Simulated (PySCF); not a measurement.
# The cost of calculations on C3H11GeNO

C3H11GeNO (SMILES CCC[O][GeH2][NH2]) has 17 atoms, and is taken here as neutral and with spin multiplicity 1. An NMR calculation at the PBE0/pcSseg-1 level (181 basis functions) finished in 33 s in PySCF, on 1 thread of an Arm Neoverse V1.

Neighbour distances include: Ge–O 1.79 Å, Ge–N 1.81 Å, C–O 1.40 Å, C–C 1.52 Å. NMR calculations, run with PySCF 2.14.0 (with in-house routines). Settings: pcSseg-1 (181 functions); density fitting. Each one ran with 1 thread of an Arm Neoverse V1.
- KT2: 32 s; mean C shielding 146.0 ppm, mean H shielding 28.93 ppm, HOMO–LUMO gap 6.06 eV
- PBE0 (also field gradients and fields on a grid): 33 s; mean C shielding 148.1 ppm, mean H shielding 29.12 ppm, HOMO–LUMO gap 8.58 eV

No ratio is drawn from the two times, since the runs differ in settings.

Each time is the wall time of a single run on a shared host, where other jobs can slow it. Results belong to these settings; their convergence is not shown here.
